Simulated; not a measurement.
# How long does CCSD(T) take for CH4GaN?

CH4GaN (SMILES C=[N][GaH2]) has 7 atoms, and is taken here as neutral and with spin multiplicity 1. A run at the CCSD(T)/def2-TZVPP level (166 basis functions) needed 18 s, on 2 threads of an Intel Xeon Platinum 8559C (Emerald Rapids). Every run below took under a minute.

Neighbour distances: Ga–N 1.80 Å, C–N 1.24 Å, Ga–H 1.56 Å, C–H 1.10 Å. Single points, run with an electronic-structure code. Each run used 2 threads of an Intel Xeon Platinum 8559C (Emerald Rapids).

| Method | Basis | Energy (hartree) | Correlation energy (hartree) | HOMO–LUMO gap (eV) | Dipole (D) | Wall time | Notes |
| --- | --- | --- | --- | --- | --- | --- | --- |
| LDA | def2-TZVPP (166 functions) | −2016.25599 | – | 3.54 | – | 0.55 s |  |
| revPBE-D4 | def2-TZVPP (166 functions) | −2019.96415 | – | 3.69 | – | 0.85 s |  |
| B97M-V | def2-TZVPP (166 functions) | −2019.74337 | – | 4.05 | – | 3.4 s |  |
| r²SCAN-D4 | def2-TZVPP (166 functions) | −2020.05114 | – | 4.10 | 1.10 | 1.9 s | also forces |
| HSE06-D4 | def2-TZVPP (166 functions) | −2019.74419 | – | 4.89 | – | 1.4 s |  |
| PBE0-D4 | def2-TZVPP (166 functions) | −2019.75028 | – | 5.66 | – | 1.3 s |  |
| ωB97X-V | def2-TZVPP (166 functions) | −2019.90864 | – | 9.88 | – | 3.2 s |  |
| B2PLYP | def2-TZVPP (166 functions) | −2019.67361 | – | – | – | 2.2 s | 11 frozen orbitals |
| MP2 | def2-QZVPP (323 functions) | −2018.80856 | −0.86550 | – | – | 9.0 s | 11 frozen orbitals |
| RPA@PBE | def2-TZVPP (166 functions) | −2018.80481 | −0.96287 | – | – | 2.4 s | 11 frozen orbitals |
| CCSD(T) | def2-TZVPP (166 functions) | −2018.53563 | −0.63789 | – | – | 18 s | 11 frozen orbitals |

On like hardware and at like settings, B2PLYP/def2-TZVPP took about 0.66 times as long as B97M-V/def2-TZVPP, RPA@PBE/def2-TZVPP about 0.70 times and CCSD(T)/def2-TZVPP about 5.2 times. A ratio under one can come from fewer iterations or a quieter host. No ratio to B97M-V/def2-TZVPP is drawn for MP2/def2-QZVPP, since the runs differ in settings.

The CCSD(T)/def2-TZVPP run was launched with `dft run in.yaml --threads 2 --pin off --events-out ev --progress --plain --max-ram 4352MiB`.

Times are wall-clock times, each measured once on a shared host, where other jobs can slow it. The times of the program are those of a development build of December 2026. Unless noted, its times include a search for a lower state from other starts. The results hold for the settings shown, and need not be converged.
